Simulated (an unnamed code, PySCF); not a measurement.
NbN3H6O at 15 levels of theory: results, times and hardware

NbN3H6O (SMILES [NH]=[Nb]([NH2])([NH2])[OH]) has 11 atoms, and is taken here as neutral and with spin multiplicity 1. A run at the CCSD(T)/def2-TZVPP level (264 basis functions) took 6.7 min in the unnamed code, on 4 threads of an Arm Neoverse V1.

Neighbour distances: Nb–O 1.92 Å, Nb–N 1.75 to 1.98 Å, O–H 0.96 Å, N–H 1.01 Å. Single points, run with the unnamed code. Settings: core potential. Each run used 4 threads of an Arm Neoverse V1.

Method      Basis                       Energy (hartree)  Correlation energy (hartree)  HOMO–LUMO gap (eV)  Dipole (D)  Wall time  Notes
BLYP-D4     def2-TZVPP (264 functions)  −300.28815        –                             4.51                –           2.5 s
revPBE-D4   def2-TZVPP (264 functions)  −300.35028        –                             4.54                –           2.2 s
B97M-V      def2-TZVPP (264 functions)  −300.30015        –                             5.09                –           11 s
r²SCAN-D4   def2-TZVPP (264 functions)  −300.25593        –                             4.99                0.32        6.0 s      also forces
HSE06-D4    def2-TZVPP (264 functions)  −300.04900        –                             5.99                –           3.8 s
PBE0-D4     def2-TZVPP (264 functions)  −300.06209        –                             6.78                –           3.5 s
r²SCANh-D4  def2-TZVPP (264 functions)  −300.21652        –                             5.82                –           6.0 s
PBE-QIDH    def2-TZVPP (264 functions)  −299.96412        –                             –                   –           7.5 s      4 frozen orbitals
MP2         def2-QZVPP (489 functions)  −299.81334        −1.48197                      –                   –           24 s       4 frozen orbitals
RPA@PBE     def2-TZVPP (264 functions)  −300.28371        −2.04728                      –                   –           7.0 s      4 frozen orbitals
CCSD(T)     def2-TZVPP (264 functions)  −299.73724        −1.42225                      –                   –           6.7 min    4 frozen orbitals

On like hardware and at like settings, PBE-QIDH/def2-TZVPP took about 3.0 times as long as BLYP-D4/def2-TZVPP, RPA@PBE/def2-TZVPP about 2.8 times and CCSD(T)/def2-TZVPP about 160 times. No ratio to BLYP-D4/def2-TZVPP is drawn for r²SCAN-D4/def2-TZVPP or MP2/def2-QZVPP, since the runs differ in settings.

Another geometry was used too. Neighbour distances: Nb–O 1.91 Å, Nb–N 1.75 to 1.98 Å, O–H 0.96 Å, N–H 1.01 Å. Single points with forces, run with PySCF 2.14.0. Settings: core potential. Hardware for each run: 1 thread of an Intel Xeon at 2.7 GHz.

Method  Basis                      Energy (hartree)  HOMO–LUMO gap (eV)  Dipole (D)
PBE     def2-SVP (117 functions)   −299.78561        4.56                0.29
TPSS    def2-SVPD (165 functions)  −300.09333        4.63                0.31
HF      def2-SVP (117 functions)   −297.99621        12.54               0.31
PBE0    def2-SVP (117 functions)   −299.74386        6.82                0.28

The CCSD(T)/def2-TZVPP run was launched with:
    dft run in.yaml --threads 4 --pin off --events-out ev --progress --plain --max-ram 10444MiB

Times are wall-clock times, each measured once on a shared host, where other jobs can slow it. The unnamed code was a development build of December 2026, and later builds may differ in speed. Unless noted, its times include a search for a lower state from other starts. Results belong to these settings; their convergence is not shown here.
